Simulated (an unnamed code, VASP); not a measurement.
# What PBE and HSE06 cost for Mo2S4

The system is a slab of composition Mo2S4. A run at the HSE06 level (6 atoms, 6×6×1 k mesh) finished in 63 s in the unnamed code, on 4 threads of an AMD EPYC 9R45 (Zen 5).

Cell: 6 atoms, edges of 3.172, 3.172 and 43.380 Å, angles of 90°, 90° and 120°. Single points with forces, stress and bands on a path, computed with the unnamed code. Settings: no spin polarisation.

| Method | Basis | k mesh | Gap (eV) | Largest force (eV/Å) | Wall time | Hardware | Notes |
| --- | --- | --- | --- | --- | --- | --- | --- |
| PBE | PAW, 420 eV | 12×12×1 | 1.44 | 0.212 | 3.9 s | 4 threads, AMD EPYC 9R45 (Zen 5) | also fields on a grid |
| r²SCAN | PAW, 500 eV | 12×12×1 | 1.52 | 0.039 | 6.3 s | 4 threads, AMD EPYC 9R45 (Zen 5) | also fields on a grid |
| HF | PAW, 420 eV | 6×6×1 | 5.68 | 0.628 | 89 s | 4 threads, AMD EPYC 9R45 (Zen 5) |  |
| HSE06 | PAW, 420 eV | 6×6×1 | 1.95 | 0.380 | 63 s | 4 threads, AMD EPYC 9R45 (Zen 5) |  |
| HSE06 | PAW, 420 eV | 6×6×1 | 1.95 | 0.380 | 39 s | 1 × NVIDIA H100 + 2 threads, AMD EPYC 7R13 (Zen 3) | also fields on a grid |
| PBE0 | PAW, 420 eV | 6×6×1 | 2.63 | 0.375 | 65 s | 4 threads, AMD EPYC 9R45 (Zen 5) |  |

On like hardware and at like settings, PBE0 took about 0.72 times as long as HF. A ratio under one can come from fewer iterations or a quieter host. No ratio to HF is drawn for HSE06 (GPU), since the runs differ in hardware and settings.

The cell is the same as above. Single points with forces and stress, run with VASP 6.6.1. Settings: no spin polarisation.

| Method | Basis | k mesh | Gap (eV) | Largest force (eV/Å) | Hardware |
| --- | --- | --- | --- | --- | --- |
| PBE | PAW (Mo_sv, S), 400 eV | 9×9×1 | 1.45 | 0.203 | 1 MPI rank, AMD EPYC (Zen 5) |
| r²SCAN | PAW (Mo_sv, S), 440 eV | 6×6×1 | 1.54 | 0.030 | 1 MPI rank, Intel Xeon |
| HSE06 | PAW (Mo_sv, S), 400 eV | 6×6×1 | 1.97 | 0.405 | 1 MPI rank, AMD EPYC (Zen 5) |

Another structure of this composition, at the start: 6 atoms, edges of 3.152, 3.152 and 38.386 Å, angles of 90°, 90° and 120°. Relaxations of the atoms and part of the cell, run with the unnamed code. Settings: a 12×12×1 k mesh; no spin polarisation. Hardware for each run: 8 threads of an Arm Neoverse V2.

| Method | Basis | Gap (eV) | Wall time |
| --- | --- | --- | --- |
| PBE | PAW, 420 eV | 1.54 | 28 s |
| r²SCAN-D3(BJ) | PAW, 500 eV | 1.29 | 36 s |

No ratio is drawn from the two times, since the runs differ in settings.

The HSE06 (unnamed code, CPU) run was launched with `dft run input.yaml --threads 4 --pin off --max-ram 5529MiB --backend cpu --events-out ev --progress --plain --runs-dir out`.

Each time is the wall time of a single run on a shared host, where other jobs can slow it. Other jobs may have used the GPU too. The unnamed code was a development build of December 2026, and later builds may differ in speed. Gaps lie between the cell's highest filled and lowest empty level on the k mesh. Results belong to these settings; their convergence is not shown here.
